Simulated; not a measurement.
# The cost of calculations on AlSiNH7OCl

AlSiNH7OCl has 12 atoms, and is taken here as neutral and with spin multiplicity 1. A geometry optimisation at the PBE0/def2-SVP level (117 basis functions) took 33 s, on 4 threads of an Arm Neoverse V2. Every run below took under a minute.

Neighbour distances at the start include: Al–Cl 2.20 Å, Al–O 1.70 Å, Si–N 1.75 Å, Si–H 1.49 to 1.50 Å. No bond of normal length joins AlH2OCl and SiNH5, which come within 2.57 Å. Geometry optimisation, computed with an electronic-structure code. Settings: def2-SVP (117 functions). PBE0 took 33 s on 4 threads of an Arm Neoverse V2. Result: energy −1125.52950 hartree, dipole 4.45 D.

Neighbour distances at the start include: Al–Cl 2.14 Å, Al–O 1.77 Å, Si–N 1.78 Å, Si–H 1.52 to 1.53 Å. No bond of normal length joins AlH2OCl and SiNH5, which come within 2.21 Å. Geometry optimisation, computed with an electronic-structure code. Settings: cc-pVDZ (117 functions). PBE took 32 s on 4 threads of an Arm Neoverse V1. Result: energy −1125.83070 hartree, dipole 4.62 D.

The PBE0/def2-SVP run was launched with `dft run input.yaml --threads 4 --pin off --max-ram 5120MiB --backend cpu --events-out ev --progress --plain --runs-dir out`.

Times are wall-clock times, each measured once on a host shared with other jobs, which makes it rough. The program was a development build of December 2026, and later builds may differ in speed. Unless noted, its times include a search for a lower state from other starts. The results hold for the settings shown, and need not be converged.
